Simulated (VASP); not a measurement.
# How long does HSE06 take for MoI?

The system is a crystal of composition MoI. A run at the HSE06 level (2 atoms, 4×4×3 k mesh) finished in 17 min in VASP, with 1 MPI rank on an Intel Xeon Platinum 8375C (Ice Lake).

Cell: 2 atoms, space group P4/mmm, edges of 3.623, 3.623 and 5.042 Å, angles of 90°, 33.10 Å³ per atom. Single points with forces and stress, computed with VASP 6.6.1. Settings: plane waves to 520 eV with PAW (I, Mo_sv); no spin polarisation.
- LDA (5×5×4 mesh; also bands on a path): 48 s with 1 MPI rank on an Intel Xeon Platinum 8259CL (Cascade Lake); no gap, pressure 5.9 GPa
- PBE (7×7×5 mesh): 19 s with 1 MPI rank on an Intel Xeon Platinum 8559C (Emerald Rapids); no gap, pressure 10.9 GPa
- HSE06 (4×4×3 mesh; also fields on a grid): 17 min with 1 MPI rank on an Intel Xeon Platinum 8375C (Ice Lake); no gap, pressure 8.0 GPa

No ratio to PBE is drawn for HSE06, since the runs differ in hardware and settings. The time of HSE06 includes a first step with PBE, which took 14 s.

Each step of the HSE06 run was launched with `mpirun -np 1 vasp_std > vasp.out`.

Each time is the wall time of a single run on a shared host, where other jobs can slow it. The results hold for the settings shown, and need not be converged.
